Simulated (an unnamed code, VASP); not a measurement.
# Mg4Zn8O12 at 3 levels of theory: results, times and hardware

The system is an interface cell of composition Mg4Zn8O12. A run at the HSE06 level (24 atoms, 3×4×1 k mesh) took 33 s in the unnamed code, on one NVIDIA H100 GPU and 2 threads of an AMD EPYC 7R13 (Zen 3).

Cell: 24 atoms, edges of 5.215, 3.230 and 16.847 Å, angles of 90°. Single points with forces, populations, fields on a grid and analysis of states, run with the unnamed code. Settings: a 3×4×1 k mesh; no spin polarisation. Each one ran with one NVIDIA H100 GPU and 2 threads of an AMD EPYC 7R13 (Zen 3).

| Method | Basis | Gap (eV) | Largest force (eV/Å) | Wall time |
| --- | --- | --- | --- | --- |
| r²SCAN | PAW, 500 eV | 1.67 | 0.096 | 5.2 s |
| HSE06 | PAW, 420 eV | 2.94 | 0.157 | 33 s |

No cost ratio is given, since the runs differ in settings.

The cell is the same as above. Single points with forces and stress, computed with VASP 6.6.1. Settings: no spin polarisation. Each run used 1 MPI rank on an Intel Xeon.

| Method | Basis | k mesh | Gap (eV) | Largest force (eV/Å) | Notes |
| --- | --- | --- | --- | --- | --- |
| PBEsol | PAW (Mg, O, Zn), 520 eV | 4×6×1 | 1.12 | 0.067 | also fields on a grid |
| r²SCAN | PAW (Mg, O, Zn), 580 eV | 3×4×1 | 1.67 | 0.179 |  |

The HSE06 run was launched with `dft run in.yaml --threads 2 --pin off --max-ram 19000MiB --runs-dir r --events-out ev --progress --plain --backend cuda --devices 0, --max-vram 18GiB`.

Times are wall-clock times, each measured once on a host shared with other jobs, which makes it rough. Other jobs may have used the GPU too. The times of the unnamed code are those of a development build of December 2026. Gaps lie between the cell's highest filled and lowest empty level on the k mesh. Results belong to these settings; their convergence is not shown here.
